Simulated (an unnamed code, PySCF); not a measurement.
# C5H9: results and run times by method

C5H9 (SMILES C=C(C)[CH+]C) has 14 atoms, and is taken here with a charge of +1 and with spin multiplicity 1. A run at the MP2/def2-QZVPP level (550 basis functions) needed 75 s in the unnamed code, on 4 threads of an Intel Xeon at 2.5 GHz (Skylake/Cascade Lake).

Neighbour distances: C–C 1.37 to 1.49 Å, C–H 1.08 to 1.10 Å. Single points, run with the unnamed code. Each run used 4 threads of an Intel Xeon at 2.5 GHz (Skylake/Cascade Lake).

| Method | Basis | Energy (hartree) | Correlation energy (hartree) | Wall time | Notes |
| --- | --- | --- | --- | --- | --- |
| LDA | def2-TZVPP | −193.83431 | – | 3.0 s |  |
| PBE-D4 | def2-TZVPP | −195.43430 | – | 5.0 s |  |
| r²SCAN-D4 | def2-TZVPP | −195.57961 | – | 6.9 s |  |
| B3LYP-D4 | def2-TZVPP | −195.72778 | – | 9.0 s |  |
| PBE0-D4 | def2-SVP (115 functions) | −195.24998 | – | 3.9 s |  |
| ωB97M-V | def2-TZVPP | −195.59022 | – | 16 s |  |
| B2PLYP | def2-TZVPP | −195.51416 | – | 16 s | 5 frozen orbitals |
| MP2 | def2-QZVPP (550 functions) | −195.22961 | −0.85463 | 75 s | 5 frozen orbitals |
| CCSD(T) | def2-TZVPP | −195.25813 | −0.89219 | 4.9 min | 5 frozen orbitals |

At the same numerical settings on the same kind of machine, ωB97M-V/def2-TZVPP took about 3.2 times as long as PBE-D4/def2-TZVPP, B2PLYP/def2-TZVPP about 3.2 times and CCSD(T)/def2-TZVPP about 59 times. No ratio to PBE-D4/def2-TZVPP is drawn for PBE0-D4/def2-SVP or MP2/def2-QZVPP, since the runs differ in settings.

Neighbour distances: C–C 1.37 to 1.49 Å, C–H 1.08 to 1.10 Å. Single points with forces, computed with PySCF 2.14.0. Hardware for each run: 1 thread of an Intel Xeon at 2.7 GHz.

| Method | Basis | Energy (hartree) | HOMO–LUMO gap (eV) |
| --- | --- | --- | --- |
| PBE | cc-pVDZ (115 functions) | −195.35687 | 2.95 |
| r²SCAN | 6-311G** (144 functions) | −195.55070 | 3.27 |
| HF | def2-SVP (115 functions) | −194.14800 | 11.01 |
| PBE0 | def2-SVP (115 functions) | −195.24051 | 4.89 |

The MP2/def2-QZVPP run was launched with `dft run input.yaml --threads 4 --pin off --max-ram 10240MiB --backend cpu --events-out ev --progress --plain --runs-dir out`.

Each time is the wall time of a single run on a host shared with other jobs, which makes it rough. The unnamed code was a development build of December 2026, and later builds may differ in speed. Unless noted, its times include a search for a lower state from other starts. The results hold for the settings shown, and need not be converged.
